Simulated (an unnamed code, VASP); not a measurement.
# Sr2PbSe3: PBEsol and r²SCAN

The system is a crystal of composition Sr2PbSe3. A relaxation of cell and atoms at the r²SCAN+rVV10 level (6 atoms, 6×6×6 k mesh) finished in 3.6 min in the unnamed code, on 2 threads of an Arm Neoverse V2.

Starting cell: 6 atoms, space group Immm, edges of 7.567 Å, angles of 132°, 59.8° and 146.5°, 29.39 Å³ per atom. Relaxation of cell and atoms, computed with the unnamed code. Settings: plane waves to 500 eV with PAW; a 6×6×6 k mesh; no spin polarisation. r²SCAN+rVV10 took 3.6 min on 2 threads of an Arm Neoverse V2. Result: relaxed volume 30.01 Å³/atom, gap 2.30 eV.

The cell is the same as at the start above. Single point with forces and stress, run with VASP 6.6.1. Settings: plane waves to 520 eV with PAW (Pb_d, Se, Sr_sv); a 6×6×6 k mesh; no spin polarisation; PBEsol. Result: gap 1.92 eV, pressure 0.1 GPa, largest force 0.017 eV/Å.

A busy host probably lengthened the run of PBEsol.

The r²SCAN+rVV10 run was launched with `dft run input.yaml --threads 2 --pin off --max-ram 2211MiB --backend cpu --events-out ev --progress --plain --runs-dir out`.

Each time is the wall time of a single run on a host shared with other jobs, which makes it rough. The unnamed code was a development build of December 2026, and later builds may differ in speed. Gaps are read on the k mesh, which can miss the band edges. Results belong to these settings; their convergence is not shown here.
